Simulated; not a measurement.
# How long does CCSD(T) take for C3H6O2?

C3H6O2 has 11 atoms, and is taken here as neutral and with spin multiplicity 1. A run at the CCSD(T)/def2-TZVPP level (239 basis functions) needed 95 s, on 4 threads of a virtual AMD Turin. Every run below took under five minutes.

Neighbour distances: C–O 1.20 to 1.44 Å, C–C 1.51 Å, C–H 1.09 to 1.10 Å. The geometry need not be a minimum. Single points, run with an electronic-structure code. Each one ran with 4 threads of a virtual AMD Turin.

| Method | Basis | Energy (hartree) | Correlation energy (hartree) | HOMO–LUMO gap (eV) | Wall time | Notes |
| --- | --- | --- | --- | --- | --- | --- |
| BLYP-D4 | def2-TZVPP (239 functions) | −268.42869 | – | – | 1.7 s |  |
| PBE-D4 | def2-TZVPP (239 functions) | −268.18417 | – | – | 1.8 s |  |
| B97M-V | def2-TZVPP (239 functions) | −268.44927 | – | – | 5.5 s |  |
| r²SCAN-D4 | def2-TZVPP (239 functions) | −268.34938 | – | – | 2.8 s |  |
| HF | STO-3G (31 functions) | −263.37683 | – | – | 0.15 s |  |
| B3LYP-D4 | def2-TZVPP (239 functions) | −268.50996 | – | – | 1.8 s |  |
| PBE0-D4 | def2-TZVPP (239 functions) | −268.19379 | – | 8.38 | 1.8 s |  |
| ωB97M-V | def2-TZVPP (239 functions) | −268.38933 | – | – | 4.8 s |  |
| PBE-QIDH | def2-TZVPP (239 functions) | −268.14908 | – | – | 4.3 s | 5 frozen orbitals |
| MP2 | def2-QZVPP (465 functions) | −267.99166 | −1.03939 | – | 17 s | 5 frozen orbitals |
| RPA@PBE | def2-TZVPP (239 functions) | −268.42439 | −1.54434 | – | 3.5 s | 5 frozen orbitals |
| CCSD(T) | def2-TZVPP (239 functions) | −267.97784 | −1.03792 | – | 95 s | 5 frozen orbitals |

At the same numerical settings on the same kind of machine, PBE-QIDH/def2-TZVPP took about 2.4 times as long as PBE-D4/def2-TZVPP, RPA@PBE/def2-TZVPP about 1.9 times and CCSD(T)/def2-TZVPP about 52 times. No ratio to PBE-D4/def2-TZVPP is drawn for MP2/def2-QZVPP, since the runs differ in settings.

The CCSD(T)/def2-TZVPP run was launched with `dft run in.yaml --threads 4 --pin off --events-out ev --progress --plain --max-ram 9574MiB`.

Each time is the wall time of a single run on a host shared with other jobs, which makes it rough. The program was a development build of December 2026, and later builds may differ in speed. Unless noted, its times include a search for a lower state from other starts. Results belong to these settings; their convergence is not shown here.
